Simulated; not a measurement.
# How long does CCSD(T) take for C5H7FGe?

C5H7FGe (SMILES F[C]1=CC=C[CH2][GeH2]1) has 14 atoms, and is taken here as neutral and with spin multiplicity 1. A run at the CCSD(T)/def2-SVP level (151 basis functions) needed 51 s, on 4 threads of an Arm Neoverse V1. Every run below took under a minute.

Neighbour distances include: Ge–C 1.96 to 1.98 Å, C–F 1.35 Å, C–C 1.36 to 1.51 Å, Ge–H 1.55 Å. Single points, computed with an electronic-structure code. Each one ran with 4 threads of an Arm Neoverse V1.

| Method | Basis | Energy (hartree) | Correlation energy (hartree) | Wall time | Notes |
| --- | --- | --- | --- | --- | --- |
| MP2 | def2-TZVPP (332 functions) | −2369.58592 | −1.30479 | 12 s | 15 frozen orbitals |
| CCSD(T) | def2-SVP (151 functions) | −2368.84075 | −1.15977 | 51 s | 15 frozen orbitals |

No ratio is drawn from the two times, since the runs differ in settings.

Another geometry was used too. Neighbour distances include: Ge–C 1.94 to 1.98 Å, C–F 1.36 Å, C–C 1.33 to 1.49 Å, Ge–H 1.50 Å. Single point, computed with an electronic-structure code. Settings: def2-SVP (151 functions); no search from other starts. r²SCAN-D4 took 2.4 s on 4 threads of an Arm Neoverse V1. Result: energy −2370.89768 hartree.

The CCSD(T)/def2-SVP run was launched with `dft run input.yaml --threads 4 --pin off --max-ram 7830MiB --events-out events.jsonl --progress --plain --runs-dir runs`.

Each time is the wall time of a single run on a shared host, where other jobs can slow it. The program was a development build of December 2026, and later builds may differ in speed. Unless noted, its times include a search for a lower state from other starts. Results belong to these settings; their convergence is not shown here.
